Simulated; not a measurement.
# How long does CCSD(T) take for C2BO?

C2BO (SMILES [C-]#CB=O) has 4 atoms, and is taken here with a charge of −1 and with spin multiplicity 1. A run at the CCSD(T)/def2-TZVPPD level (151 basis functions) took 44 s, on 1 thread of an AMD EPYC (Zen 3). Every run below took under a minute.

Neighbour distances: B–O 1.23 Å, C–C 1.26 Å, B–C 1.45 Å. Single points, computed with an electronic-structure code. Each run used 1 thread of an AMD EPYC (Zen 3).

| Method | Basis | Energy (hartree) | Correlation energy (hartree) | HOMO–LUMO gap (eV) | Wall time | Notes |
| --- | --- | --- | --- | --- | --- | --- |
| PBE0 | def2-TZVPD (151 functions) | −176.15879 | – | 6.01 | 9.6 s | also forces |
| CCSD(T) | def2-TZVPPD (151 functions) | −176.01294 | −0.65356 | – | 44 s | 4 frozen orbitals |

No cost ratio is given, since the runs differ in settings.

Another geometry was used too. Neighbour distances: B–O 1.23 Å, C–C 1.25 Å, B–C 1.46 Å. Single point, computed with an electronic-structure code. Settings: def2-SVPD (83 functions); no search from other starts. r²SCAN-D4 took 4.2 s on 1 thread of an AMD EPYC (Zen 3). Result: energy −176.07909 hartree.

A busy host probably lengthened the run of r²SCAN-D4.

The CCSD(T)/def2-TZVPPD run was launched with `dft run input.yaml --threads 1 --pin off --max-ram 2610MiB --events-out events.jsonl --progress --plain --runs-dir runs`.

Times are wall-clock times, each measured once on a shared host, where other jobs can slow it. The times of the program are those of a development build of December 2026. Unless noted, its times include a search for a lower state from other starts. Results belong to these settings; their convergence is not shown here.
